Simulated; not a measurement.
# C4Ru: results and run times by method

C4Ru has 5 atoms, and is taken here as neutral and with spin multiplicity 3, which need not be its ground state. A run at the MP2/def2-TZVP level (164 basis functions) took 3.4 s, on 4 threads of an Arm Neoverse V1, building on an earlier run. Every run below took under a minute.

Neighbour distances: Ru–C 1.87 to 2.15 Å, C–C 1.36 to 1.66 Å. Single points, computed with an electronic-structure code. Settings: unrestricted; no search from other starts. Hardware for each run: 4 threads of an Arm Neoverse V1.

| Method | Basis | Energy (hartree) | Correlation energy (hartree) | Wall time | Notes |
| --- | --- | --- | --- | --- | --- |
| BLYP-D4 | def2-TZVP (164 functions) | −247.04972 | – | 4.1 s | core potential; started from an earlier run |
| PBE-D4 | def2-TZVP (164 functions) | −246.95239 | – | 3.2 s | core potential; started from an earlier run |
| r²SCAN-D4 | def2-TZVP (164 functions) | −247.05075 | – | 8.0 s | core potential; started from an earlier run |
| HF | STO-3G (47 functions) | −4547.03092 | – | 0.55 s |  |
| LC-ωPBE | def2-TZVP (164 functions) | −246.92694 | – | 10 s | core potential; started from an earlier run |
| PBE0-D4 | def2-TZVP (164 functions) | −246.88445 | – | 10 s | core potential; started from an earlier run |
| MP2 | def2-TZVP (164 functions) | −246.35651 | −1.02360 | 3.4 s | 4 frozen orbitals; core potential; started from an earlier run |

No ratio to PBE-D4/def2-TZVP is drawn for the higher levels, because of a start from an earlier run. ⟨S²⟩ of the unrestricted determinant reaches 4.08, against 2.00 for a pure spin state.

The MP2/def2-TZVP run was launched with `dft run in.yaml --threads 4 --pin off --events-out ev --progress --plain --max-ram 4787MiB`.

Each time is the wall time of a single run on a shared host, where other jobs can slow it. The program was a development build of December 2026, and later builds may differ in speed. The results hold for the settings shown, and need not be converged.
